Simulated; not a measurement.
# What PBE and RPA@PBE cost for Ag3Ge2

Ag3Ge2 has 5 atoms, and is taken here with a charge of −1 and with spin multiplicity 1. A run at the RPA@PBE/def2-TZVPD level (228 basis functions) finished in 14 s, on 4 threads of an Arm Neoverse V1, building on an earlier run. Every run below took under a minute.

Neighbour distances: Ag–Ag 2.72 Å, Ag–Ge 2.53 to 2.66 Å, Ge–Ge 2.40 Å. Single points, run with an electronic-structure code. Settings: no search from other starts. Each one ran with 4 threads of an Arm Neoverse V1.

| Method | Basis | Energy (hartree) | Correlation energy (hartree) | HOMO–LUMO gap (eV) | Wall time | Notes |
| --- | --- | --- | --- | --- | --- | --- |
| PBE-D4 | def2-TZVPD (228 functions) | −4594.58411 | – | 0.98 | 4.9 s | core potential; started from an earlier run; also forces |
| revPBE-D4 | def2-TZVPD (228 functions) | −4595.02317 | – | 0.99 | 4.3 s | core potential; started from an earlier run |
| B97M-V | def2-TZVPD (228 functions) | −4594.32735 | – | 0.98 | 19 s | core potential; started from an earlier run |
| r²SCAN-D4 | def2-TZVPD (228 functions) | −4595.27856 | – | 1.16 | 11 s | core potential; started from an earlier run |
| HF | STO-3G (117 functions) | −19543.03090 | – | 6.93 | 6.5 s |  |
| BHLYP-D4 | def2-TZVPD (228 functions) | −4594.78332 | – | 3.18 | 11 s | core potential; started from an earlier run |
| PBE0-D4 | def2-TZVPD (228 functions) | −4594.59948 | – | 2.13 | 8.5 s | core potential; started from an earlier run |
| MP2 | def2-TZVPD (228 functions) | −4591.14907 | −2.03326 | – | 11 s | 18 frozen orbitals; core potential; started from an earlier run |
| RPA@PBE | def2-TZVPD (228 functions) | −4591.67492 | −2.68062 | – | 14 s | 18 frozen orbitals; core potential; started from an earlier run |

No ratio to PBE-D4/def2-TZVPD is drawn for the higher levels, since the runs differ in settings. The highest filled level lies above zero in at least one run, where the extra charge is then held only by the finite basis.

The RPA@PBE/def2-TZVPD run was launched with `dft run in.yaml --threads 4 --pin off --events-out ev --progress --plain --max-ram 4787MiB`.

Times are wall-clock times, each measured once on a host shared with other jobs, which makes it rough. The times of the program are those of a development build of December 2026. The results hold for the settings shown, and need not be converged.
